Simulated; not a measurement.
BaSr: results and run times by method

The system is a crystal of composition BaSr. A run at the r²SCAN level (2 atoms, 12×12×12 k mesh) finished in 55 s, on 1 thread of an Arm Neoverse V1.

Cell: 2 atoms, space group Pm-3m, edges of 4.900 Å, angles of 90°, 58.81 Å³ per atom. Single points with forces, stress, bands on a path, DOS, Bader charges, populations and fields on a grid, computed with an electronic-structure code. Settings: a 12×12×12 k mesh; no spin polarisation. Each one ran with 1 thread of an Arm Neoverse V1.

Method  Basis        Gap (eV)  Pressure (GPa)  Wall time
LDA     PAW, 420 eV  none      −1.3            29 s
PBE     PAW, 420 eV  none      0.0             29 s
r²SCAN  PAW, 500 eV  none      0.3             55 s

No ratio to PBE is drawn for r²SCAN, since the runs differ in settings.

The r²SCAN run was launched with:
    dft run input.yaml --threads 1 --pin off --max-ram 2048MiB --backend cpu --events-out ev --progress --plain --runs-dir out

Times are wall-clock times, each measured once on a shared host, where other jobs can slow it. The program was a development build of December 2026, and later builds may differ in speed. The results hold for the settings shown, and need not be converged.
